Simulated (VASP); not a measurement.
# The cost of calculations on Au

The system is a crystal of composition Au. A relaxation of cell and atoms at the r²SCAN level (8 atoms, 8×8×8 k mesh) took 28 min in VASP, with 1 MPI rank on an Intel Xeon.

Starting cell: 8 atoms, space group Pm-3n, edges of 5.279 Å, angles of 90°, 18.39 Å³ per atom. Relaxations of cell and atoms, computed with VASP 6.6.1. Settings: plane waves to 600 eV with PAW (Au); no spin polarisation.

| Method | k mesh | Relaxed volume (Å³/atom) | Gap (eV) | Wall time | Hardware |
| --- | --- | --- | --- | --- | --- |
| PBE | 8×8×8 | 18.60 | none | 9.3 min | 1 MPI rank, Intel Xeon Platinum 8375C (Ice Lake) |
| PBEsol | 4×4×4 | 17.56 | none | 2.1 min | 1 MPI rank, Intel Xeon 6975P-C (Granite Rapids) |
| r²SCAN | 8×8×8 | 18.21 | none | 28 min | 1 MPI rank, Intel Xeon |

No ratio to PBE is drawn for r²SCAN, since the runs differ in hardware and settings. The cell relaxes to 18.21 Å³ per atom with r²SCAN, against 18.60 with PBE. The time of r²SCAN includes a first step with PBE, which took 2.7 min. A busy host probably lengthened the run of PBEsol.

Each step of the r²SCAN run was launched with `mpirun -np 1 vasp_std > vasp.out`.

Each time is the wall time of a single run on a shared host, where other jobs can slow it. The results hold for the settings shown, and need not be converged.
